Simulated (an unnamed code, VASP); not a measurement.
Ga2SbP at 4 levels of theory: results, times and hardware

The system is a crystal of composition Ga2SbP. A run at the HSE06 level (8 atoms, 4×4×2 k mesh) needed 74 s in the unnamed code, on one NVIDIA H100 GPU and 2 threads of an AMD EPYC 7R13 (Zen 3).

Cell: 8 atoms, space group P-4m2, edges of 4.100, 4.100 and 11.558 Å, angles of 90°, 24.29 Å³ per atom. Single points with forces, stress and bands on a path, run with the unnamed code. Settings: no spin polarisation.

Method  Basis        k mesh  Gap (eV)  Pressure (GPa)  Largest force (eV/Å)  Wall time  Hardware                                            Notes
PBE     PAW, 420 eV  6×6×2   0.31      2.1             0.057                 25 s       2 threads, AMD EPYC 7R13 (Zen 3)
r²SCAN  PAW, 500 eV  6×6×2   0.63      0.0             0.005                 16 s       2 threads, AMD EPYC 7R13 (Zen 3)
HSE06   PAW, 420 eV  4×4×2   1.04      0.4             0.021                 74 s       1 × NVIDIA H100 + 2 threads, AMD EPYC 7R13 (Zen 3)
PBE0    PAW, 420 eV  4×4×2   1.68      0.2             0.024                 59 s       1 × NVIDIA H100 + 2 threads, AMD EPYC 7R13 (Zen 3)  also fields on a grid

No ratio to PBE is drawn for r²SCAN, HSE06 or PBE0, since the runs differ in hardware or settings.

Starting cell: 4 atoms, space group P-4m2, edges of 4.140, 4.140 and 5.874 Å, angles of 90°, 25.17 Å³ per atom. Relaxation of cell and atoms, run with VASP 6.6.1. Settings: plane waves to 600 eV with PAW (Ga_d, P, Sb); a 6×6×4 k mesh; no spin polarisation; r²SCAN. Result: relaxed volume 24.31 Å³/atom, gap 0.47 eV.

r²SCAN includes a first step with PBE.

Each step of the r²SCAN (VASP) run was launched with:
    mpirun -np 1 vasp_std > vasp.out

Each time is the wall time of a single run on a shared host, where other jobs can slow it. Other jobs may have used the GPU too. The unnamed code was a development build of December 2026, and later builds may differ in speed. Gaps are read on the k mesh, which can miss the band edges. The results hold for the settings shown, and need not be converged.
